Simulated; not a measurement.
# The cost of calculations on CH5B3

CH5B3 has 9 atoms, and is taken here as neutral and with spin multiplicity 1. A run at the CCSD(T)/def2-TZVPP level (194 basis functions) needed 40 s, on 2 threads of an Arm Neoverse V1. Every run below took under a minute.

Neighbour distances: B–C 1.35 to 1.37 Å, B–B 1.69 Å, B–H 1.17 to 1.34 Å. Single points, run with an electronic-structure code. Settings: def2-TZVPP (194 functions). Each run used 2 threads of an Arm Neoverse V1.

| Method | Energy (hartree) | Correlation energy (hartree) | HOMO–LUMO gap (eV) | Wall time | Notes |
| --- | --- | --- | --- | --- | --- |
| PBE-D4 | −115.40665 | – | – | 2.0 s |  |
| r²SCAN-D4 | −115.51016 | – | – | 3.5 s |  |
| B3LYP-D4 | −115.61642 | – | – | 2.6 s |  |
| PBE0-D4 | −115.42525 | – | 4.88 | 2.4 s |  |
| ωB97M-V | −115.51324 | – | – | 8.0 s |  |
| CCSD(T) | −115.27764 | −0.54250 | – | 40 s | 4 frozen orbitals |

At the same numerical settings on the same kind of machine, r²SCAN-D4 took about 1.7 times as long as PBE-D4, ωB97M-V about 4.0 times and CCSD(T) about 20 times.

The CCSD(T) run was launched with `dft run in.yaml --threads 2 --pin off --events-out ev --progress --plain --max-ram 4352MiB`.

Times are wall-clock times, each measured once on a shared host, where other jobs can slow it. The times of the program are those of a development build of December 2026. Unless noted, its times include a search for a lower state from other starts. The results hold for the settings shown, and need not be converged.
